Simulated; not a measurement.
# Timings for CH6AlSi2: HF and r²SCAN

CH6AlSi2 (SMILES C[SiH]=[Si+][AlH2]) has 10 atoms, and is taken here with a charge of +1 and with spin multiplicity 1. A run at the r²SCAN-D4/def2-SVP level (98 basis functions) needed 2.6 s, on 1 thread of an Intel Xeon at 2.7 GHz.

Neighbour distances include: Si–Si 2.29 Å, Al–Si 2.46 Å, Si–C 1.90 Å, Si–H 1.47 Å. Single points, computed with an electronic-structure code. Each one ran with 1 thread of an Intel Xeon at 2.7 GHz.
- r²SCAN-D4 (def2-SVP, 98 functions; no search from other starts): 2.6 s; energy −862.34890 hartree, HOMO–LUMO gap 0.57 eV
- HF (STO-3G, 38 functions): 0.35 s; energy −850.85190 hartree

No cost ratio is given, since the runs differ in settings.

The r²SCAN-D4/def2-SVP run was launched with `dft run input.yaml --threads 1 --pin off --max-ram 2610MiB --events-out events.jsonl --progress --plain --runs-dir runs`.

Each time is the wall time of a single run on a shared host, where other jobs can slow it. The program was a development build of December 2026, and later builds may differ in speed. Unless noted, its times include a search for a lower state from other starts. The results hold for the settings shown, and need not be converged.
